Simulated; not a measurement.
# Ni16Se at 3 levels of theory: results, times and hardware

The system is a slab of composition Ni16Se. A run at the r²SCAN level (17 atoms, 7×7×1 k mesh) finished in 74 s, on one NVIDIA H100 GPU and 2 threads of an AMD EPYC 7R13 (Zen 3). Every run below took under five minutes.

Cell: 17 atoms, edges of 4.978, 4.978 and 22.597 Å, angles of 90°, 90° and 60°. Single points with forces, computed with an electronic-structure code. Settings: a 7×7×1 k mesh; spin-polarised. Each run used one NVIDIA H100 GPU and 2 threads of an AMD EPYC 7R13 (Zen 3).

| Method | Basis | Gap (eV) | Largest force (eV/Å) | Net moment (μB) | Wall time |
| --- | --- | --- | --- | --- | --- |
| LDA | PAW, 420 eV | none | 1.006 | 9.90 | 94 s |
| PBE-D4 | PAW, 420 eV | none | 0.241 | 10.66 | 32 s |
| r²SCAN | PAW, 500 eV | none | 0.350 | 12.11 | 74 s |

No ratio to PBE-D4 is drawn for r²SCAN, since the runs differ in settings.

Times are wall-clock times, each measured once on a host shared with other jobs, which makes it rough. Other jobs may have used the GPU too. The times of the program are those of a development build of December 2026. Results belong to these settings; their convergence is not shown here.
